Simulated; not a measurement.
The cost of calculations on In15P17

The system is a supercell of composition In15P17 with a charge of +1 per cell. A run at the HSE06 level (32 atoms, 1×1×1 shifted k mesh) needed 2.7 min, on 8 threads of an Arm Neoverse V1, building on an earlier run.

Cell: 32 atoms, edges of 10.233 Å, angles of 109.5°, 25.78 Å³ per atom. Single points with forces, computed with an electronic-structure code. Settings: a 1×1×1 shifted k mesh; spin-polarised; total moment held. Each run used 8 threads of an Arm Neoverse V1.

Method  Basis                         Gap (eV)  Largest force (eV/Å)  Net moment (μB)  Wall time  Notes
PBE     PAW (an earlier set), 550 eV  0.17      0.019                 1.00             14 s
r²SCAN  PAW (an earlier set), 500 eV  0.30      0.086                 1.00             21 s
HSE06   PAW (an earlier set), 420 eV  –         0.066                 –                2.7 min    started from an earlier run; also populations, field gradients and analysis of states

No ratio to PBE is drawn for r²SCAN or HSE06, since the runs differ in settings. At one k point in this cell, the results of HSE06 may be off.

The HSE06 run was launched with:
    dft run input.yaml --threads 8 --pin off --max-ram 18841MiB --backend cpu --events-out ev --progress --plain --runs-dir out

Times are wall-clock times, each measured once on a host shared with other jobs, which makes it rough. The program was a development build of December 2026, and later builds may differ in speed. With spin, its times can include a search for a lower state. Gaps lie between the cell's highest filled and lowest empty level on the k mesh. The 1×1×1 mesh is coarse, and a denser one would cost more. The results hold for the settings shown, and need not be converged.
